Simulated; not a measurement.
# How long does CCSD(T) take for C2H5OSi?

C2H5OSi has 9 atoms, and is taken here with a charge of +1 and with spin multiplicity 1. A run at the CCSD(T)/def2-TZVPP level (205 basis functions) took 78 s, on 2 threads of an Arm Neoverse V1.

Neighbour distances include: Si–O 1.86 Å, Si–C 1.84 to 2.30 Å, C–O 1.46 Å, C–C 1.32 Å. Single points, run with an electronic-structure code. Settings: def2-TZVPP (205 functions). Each run used 2 threads of an Arm Neoverse V1.

| Method | Energy (hartree) | Correlation energy (hartree) | HOMO–LUMO gap (eV) | Wall time | Notes |
| --- | --- | --- | --- | --- | --- |
| PBE-D4 | −443.36358 | – | – | 2.5 s |  |
| r²SCAN-D4 | −443.58342 | – | – | 6.0 s |  |
| B3LYP-D4 | −443.72763 | – | – | 3.1 s |  |
| PBE0-D4 | −443.40012 | – | 7.39 | 3.3 s |  |
| ωB97M-V | −443.61617 | – | – | 11 s |  |
| CCSD(T) | −442.94890 | −0.71656 | – | 78 s | 8 frozen orbitals |

At the same numerical settings on the same kind of machine, r²SCAN-D4 took about 2.4 times as long as PBE-D4, ωB97M-V about 4.4 times and CCSD(T) about 31 times.

The CCSD(T) run was launched with `dft run in.yaml --threads 2 --pin off --events-out ev --progress --plain --max-ram 4352MiB`.

Times are wall-clock times, each measured once on a shared host, where other jobs can slow it. The program was a development build of December 2026, and later builds may differ in speed. Unless noted, its times include a search for a lower state from other starts. The results hold for the settings shown, and need not be converged.
